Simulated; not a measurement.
# How long does r²SCAN take for Si2HOF?

Si2HOF has 5 atoms, and is taken here with a charge of +1 and with spin multiplicity 2. A run at the r²SCAN-D4/def2-SVP level (69 basis functions) took 2.0 s, on 1 thread of an Intel Xeon 6975P-C (Granite Rapids).

Neighbour distances: Si–Si 2.28 Å, Si–F 1.61 Å, Si–O 1.57 Å, O–H 0.96 Å. Single points, run with an electronic-structure code. Settings: unrestricted. Hardware for each run: 1 thread of an Intel Xeon 6975P-C (Granite Rapids).
- r²SCAN-D4 (def2-SVP, 69 functions; no search from other starts): 2.0 s; energy −753.90881 hartree
- HF (STO-3G, 29 functions): 0.34 s; energy −743.44302 hartree

No cost ratio is given, since the runs differ in settings.

The r²SCAN-D4/def2-SVP run was launched with `dft run input.yaml --threads 1 --pin off --max-ram 2610MiB --events-out events.jsonl --progress --plain --runs-dir runs`.

Times are wall-clock times, each measured once on a host shared with other jobs, which makes it rough. The program was a development build of December 2026, and later builds may differ in speed. Unless noted, its times include a search for a lower state from other starts. The results hold for the settings shown, and need not be converged.
